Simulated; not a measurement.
# Timings for COTi: PBE, CCSD(T) and more

COTi has 3 atoms, and is taken here with a charge of +1 and with spin multiplicity 2. A run at the CCSD(T)/def2-SVP level (59 basis functions) finished in 2.2 min, on 1 thread of an Arm Neoverse V2.

Neighbour distances: Ti–C 2.10 Å, C–O 1.13 Å. Single points, computed with an electronic-structure code. Settings: def2-SVP (59 functions). Each run used 1 thread of an Arm Neoverse V2.

| Method | Energy (hartree) | Correlation energy (hartree) | Wall time | Notes |
| --- | --- | --- | --- | --- |
| PBE | −961.90551 | – | 50 s | unrestricted |
| r²SCAN | −962.16457 | – | 2.3 min | unrestricted |
| HF | −960.70174 | – | 12 s | unrestricted |
| HSE06 | −961.91555 | – | 41 s | unrestricted |
| PBE0 | −961.92842 | – | 22 s | unrestricted |
| ωB97M-V | −962.17014 | – | 2.0 min | unrestricted |
| B2PLYP | −961.90270 | – | 56 s | 11 frozen orbitals; unrestricted |
| MP2 | −961.13870 | −0.47903 | 12 s | 7 frozen orbitals; restricted open-shell; also forces |
| RPA@PBE | −961.19136 | −0.55281 | 64 s | 11 frozen orbitals; unrestricted |
| CCSD(T) | −961.03015 | −0.37048 | 2.2 min | 11 frozen orbitals; restricted open-shell |

No ratio to PBE is drawn for the higher levels, because of different settings or searches for a lower state. ⟨S²⟩ of the unrestricted determinant reaches 1.76, against 0.75 for a pure spin state. The T1 diagnostic reaches 0.048, so coupled cluster is less dependable here than usual.

The CCSD(T) run was launched with `dft run in.yaml --threads 1 --pin off --events-out ev --progress --plain --max-ram 2393MiB`.

Times are wall-clock times, each measured once on a shared host, where other jobs can slow it. The times of the program are those of a development build of December 2026. Unless noted, its times include a search for a lower state from other starts. The results hold for the settings shown, and need not be converged.
